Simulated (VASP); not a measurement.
# The cost of calculations on CoAl32O48

The system is a supercell of composition CoAl32O48 with a charge of +2 per cell. A run at the r²SCAN level (81 atoms, 1×1×1 k mesh) finished in 21 min in VASP, on one NVIDIA H100 GPU and 1 MPI rank on an AMD EPYC 7R13 (Zen 3).

Cell: 81 atoms, edges of 10.361 Å, angles of 55.3°, 8.65 Å³ per atom. Single points with forces, stress and populations, computed with VASP 6.6.1. Settings: a 1×1×1 k mesh; spin-polarised; total moment held. Hardware for each run: one NVIDIA H100 GPU and 1 MPI rank on an AMD EPYC 7R13 (Zen 3).
- PBE (plane waves to 520 eV with PAW (Al, Co, O); also fields on a grid): 5.0 min; largest force 0.013 eV/Å, net moment 1.00 μB
- r²SCAN (plane waves to 580 eV with PAW (Al, Co, O)): 21 min; largest force 0.174 eV/Å, net moment 1.00 μB

No ratio is drawn from the two times, since the runs differ in settings. The time of r²SCAN includes a first step with PBE, which took 7.4 min. A busy host probably lengthened the run of r²SCAN.

Each step of the r²SCAN run was launched with `mpirun -np 1 vasp_gam > vasp.out`.

Each time is the wall time of a single run on a shared host, where other jobs can slow it. Other jobs may have used the GPU too. The 1×1×1 mesh is coarse, and a denser one would cost more. Results belong to these settings; their convergence is not shown here.
